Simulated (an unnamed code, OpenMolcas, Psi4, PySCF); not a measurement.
Timings for C2H3AlF2: PBE, CCSD(T) and more

C2H3AlF2 (SMILES C=[CH][Al]([F])[F]) has 8 atoms, and is taken here as neutral and with spin multiplicity 1. A run at the CCSD(T)/def2-SVP level (89 basis functions) finished in 11 s in the unnamed code, on 1 thread of an AMD EPYC 9R45 (Zen 5).

Neighbour distances: Al–F 1.64 Å, Al–C 1.92 Å, C–C 1.33 Å, C–H 1.09 Å. Single points, computed with the unnamed code. Settings: def2-SVP (89 functions). Each run used 1 thread of an AMD EPYC 9R45 (Zen 5).

Method   Energy (hartree)  Correlation energy (hartree)  HOMO–LUMO gap (eV)  Wall time  Notes
PBE      −519.52993        –                             5.23                2.5 s
SVWN5    −516.91790        –                             5.20                1.6 s
r²SCAN   −519.80848        –                             5.66                4.8 s
HF       −518.12080        –                             12.98               1.1 s
B3LYP    −519.99036        –                             6.82                2.8 s
HSE06    −519.54718        –                             6.52                3.0 s
PBE0     −519.56547        –                             7.31                2.8 s
B2PLYP   −519.61867        –                             –                   4.5 s      9 frozen orbitals
MP2      −518.81216        −0.69136                      –                   1.3 s      9 frozen orbitals
RPA@PBE  −519.13994        −1.06204                      –                   4.2 s      9 frozen orbitals
CCSD(T)  −518.85779        −0.73699                      –                   11 s       9 frozen orbitals

On like hardware and at like settings, B2PLYP took about 1.8 times as long as PBE, MP2 about 0.51 times and RPA@PBE about 1.7 times. A ratio under one can come from fewer iterations or a quieter host. No ratio to PBE is drawn for CCSD(T), since the runs differ in settings. MP2 gives 94 % of the correlation energy of CCSD(T).

The geometry is the same as above. Single points, computed with Psi4 1.11. Settings: def2-SVP (89 functions).

Method      Energy (hartree)  Correlation energy (hartree)  HOMO–LUMO gap (eV)  Dipole (D)  Hardware                                               Notes
PBE         −519.52993        –                             5.23                2.19        1 thread, Intel Xeon Platinum 8488C (Sapphire Rapids)
r²SCAN      −519.80845        –                             5.66                2.25        1 thread, Intel Xeon Platinum 8488C (Sapphire Rapids)  also forces
HF          −518.12080        –                             12.98               2.53        1 thread, AMD EPYC 7R43 (Zen 3)
ωB97M-V     −519.86573        –                             11.57               2.22        1 thread, Intel Xeon Platinum 8488C (Sapphire Rapids)
DSD-PBEP86  −519.19919        –                             –                   –           1 thread, Intel Xeon Platinum 8488C (Sapphire Rapids)  9 frozen orbitals; density fitting for correlation
MP2         −518.81216        −0.69136                      –                   –           1 thread, AMD EPYC 7R43 (Zen 3)                        9 frozen orbitals
MP3         −518.82937        −0.70857                      –                   –           1 thread, Intel Xeon Platinum 8488C (Sapphire Rapids)  9 frozen orbitals
CCSD        −518.84110        −0.72030                      –                   –           1 thread, AMD EPYC 7R43 (Zen 3)                        9 frozen orbitals

MP2 gives 96 % of the correlation energy of CCSD.

The geometry is the same as above. Single points, run with OpenMolcas 26.06. Settings: def2-SVP (89 functions). Each one ran with 1 thread of an Arm Neoverse V2.

Method   Energy (hartree)  Correlation energy (hartree)  HOMO–LUMO gap (eV)  Dipole (D)  Notes
PBE      −519.52993        –                             5.23                2.19        also forces
r²SCAN   −519.80848        –                             5.66                2.25        also forces
HF       −518.12080        –                             12.98               2.53        also forces
B3LYP    −519.99036        –                             6.82                2.27        also forces
B2PLYP   −519.61867        –                             –                   –           9 frozen orbitals
MP2      −518.81216        −0.69136                      –                   –           9 frozen orbitals
CCSD(T)  −518.85779        −0.73699                      –                   –           9 frozen orbitals

MP2 gives 94 % of the correlation energy of CCSD(T).

The geometry is the same as above. Single points, computed with PySCF 2.14.0. Each one ran with 1 thread of an Intel Xeon at 2.5 GHz (Skylake/Cascade Lake).

Method  Basis                      Energy (hartree)  Correlation energy (hartree)  HOMO–LUMO gap (eV)  Dipole (D)  Notes
r²SCAN  6-311+G** (136 functions)  −520.19485        –                             5.56                2.55        also forces
HF      def2-SVP (89 functions)    −518.12080        –                             12.98               2.53        also forces
PBE0    def2-SVP (89 functions)    −519.56547        –                             7.31                2.32        also forces
MP2     6-31G** (89 functions)     −519.06593        −0.66182                      –                   –           9 frozen orbitals; also forces
CCSD    def2-SVP (89 functions)    −518.84110        −0.72030                      –                   –           9 frozen orbitals

The CCSD(T)/def2-SVP (unnamed code) run was launched with:
    dft run run.yaml --threads 1 --pin off --max-ram 3480MiB --events-out events.jsonl --progress --plain --runs-dir runs

Each time is the wall time of a single run on a host shared with other jobs, which makes it rough. The times of the unnamed code are those of a development build of December 2026. Unless noted, its times include a search for a lower state from other starts. Results belong to these settings; their convergence is not shown here.
